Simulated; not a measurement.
# How long does CCSD(T) take for C5H3BF2O?

C5H3BF2O (SMILES O=C=C1C=CC1B(F)F) has 12 atoms, and is taken here as neutral and with spin multiplicity 1. A run at the CCSD(T)/def2-SVP level (141 basis functions) finished in 39 s, on 4 threads of an Arm Neoverse V1.

Neighbour distances include: C–O 1.17 Å, B–F 1.32 to 1.33 Å, C–C 1.32 to 1.54 Å, B–C 1.57 Å. Single points, computed with an electronic-structure code. Each run used 4 threads of an Arm Neoverse V1.
- MP2 (def2-TZVPP, 321 functions; 9 frozen orbitals): 11 s; energy −491.32717 hartree, correlation energy −1.58296 hartree
- CCSD(T) (def2-SVP, 141 functions; 9 frozen orbitals): 39 s; energy −490.50413 hartree, correlation energy −1.34117 hartree

No cost ratio is given, since the runs differ in settings.

Another geometry was used too. Neighbour distances include: C–O 1.16 Å, B–F 1.31 to 1.32 Å, C–C 1.29 to 1.55 Å, B–C 1.58 Å. Single point, computed with an electronic-structure code. Settings: def2-SVP (141 functions); no search from other starts. r²SCAN-D4 took 2.1 s on 4 threads of an Arm Neoverse V1. Result: energy −491.51201 hartree.

The CCSD(T)/def2-SVP run was launched with `dft run input.yaml --threads 4 --pin off --max-ram 7830MiB --events-out events.jsonl --progress --plain --runs-dir runs`.

Times are wall-clock times, each measured once on a host shared with other jobs, which makes it rough. The times of the program are those of a development build of December 2026. Unless noted, its times include a search for a lower state from other starts. Results belong to these settings; their convergence is not shown here.
